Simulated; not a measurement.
# What PBE and r²SCAN cost for Ba4Ru

The system is a crystal of composition Ba4Ru. A run at the r²SCAN level (5 atoms, 4×4×8 k mesh) needed 58 s, on 1 thread of an Intel Xeon Platinum 8488C (Sapphire Rapids). Every run below took under five minutes.

Cell: 5 atoms, space group Cmmm, edges of 7.441, 7.441 and 4.696 Å, angles of 90°, 90° and 102.6°, 50.76 Å³ per atom. Single points with forces and stress, run with an electronic-structure code. Settings: a 4×4×8 k mesh; no spin polarisation. Hardware for each run: 1 thread of an Intel Xeon Platinum 8488C (Sapphire Rapids).

| Method | Basis | Gap (eV) | Pressure (GPa) | Largest force (eV/Å) | Wall time | Notes |
| --- | --- | --- | --- | --- | --- | --- |
| PBE | PAW, 420 eV | none | 0.0 | 0.006 | 2.1 min | also bands on a path, DOS, Bader charges, populations and fields on a grid |
| r²SCAN | PAW, 500 eV | none | −0.1 | 0.095 | 58 s |  |

No ratio is drawn from the two times, since the runs differ in settings.

The r²SCAN run was launched with `dft run input.yaml --threads 1 --pin off --max-ram 2560MiB --backend cpu --events-out ev --progress --plain --runs-dir out`.

Times are wall-clock times, each measured once on a shared host, where other jobs can slow it. The times of the program are those of a development build of December 2026. Results belong to these settings; their convergence is not shown here.
